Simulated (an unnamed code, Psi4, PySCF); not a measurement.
# Timings for C2H7NSi: PBE, MP2 and more

C2H7NSi (SMILES [CH2][CH-][SiH2]N) has 11 atoms, and is taken here with a charge of −1 and with spin multiplicity 2. A run at the MP2/def2-SVPD level (140 basis functions) finished in 6.3 s in Psi4, on 1 thread of an Intel Xeon Platinum 8259CL (Cascade Lake).

Neighbour distances include: Si–N 1.76 Å, Si–C 1.83 Å, C–C 1.38 Å, Si–H 1.51 to 1.52 Å. Single point, run with PySCF 2.14.0 (with in-house routines). Settings: ma-def2-TZVP (188 functions); unrestricted; density fitting; B3LYP-D3(BJ). Result: energy −424.75864 hartree.

The highest filled level lies above zero in at least one run, where the extra charge is then held only by the finite basis.

Another geometry was used too. Neighbour distances include: Si–N 1.74 Å, Si–C 1.88 Å, C–C 1.35 Å, Si–H 1.49 Å. Single point, computed with Psi4 1.11. Settings: def2-SVPD (140 functions); unrestricted; density fitting; density fitting for correlation. MP2 (8 frozen orbitals) took 6.3 s on 1 thread of an Intel Xeon Platinum 8259CL (Cascade Lake). Result: energy −423.51481 hartree, correlation energy −0.58718 hartree.

The highest filled level lies above zero in at least one run, where the extra charge is then held only by the finite basis.

Another geometry was used too. Neighbour distances include: Si–N 1.79 Å, Si–C 1.80 Å, C–C 1.42 Å, Si–H 1.52 to 1.55 Å. Single point, computed with the unnamed code. Settings: def2-SVP (95 functions); unrestricted; PBE. Result: energy −424.09635 hartree.

The MP2/def2-SVPD run was launched with `psi4 calc.inp calc.out -n 1`.

Each time is the wall time of a single run on a host shared with other jobs, which makes it rough. Results belong to these settings; their convergence is not shown here.
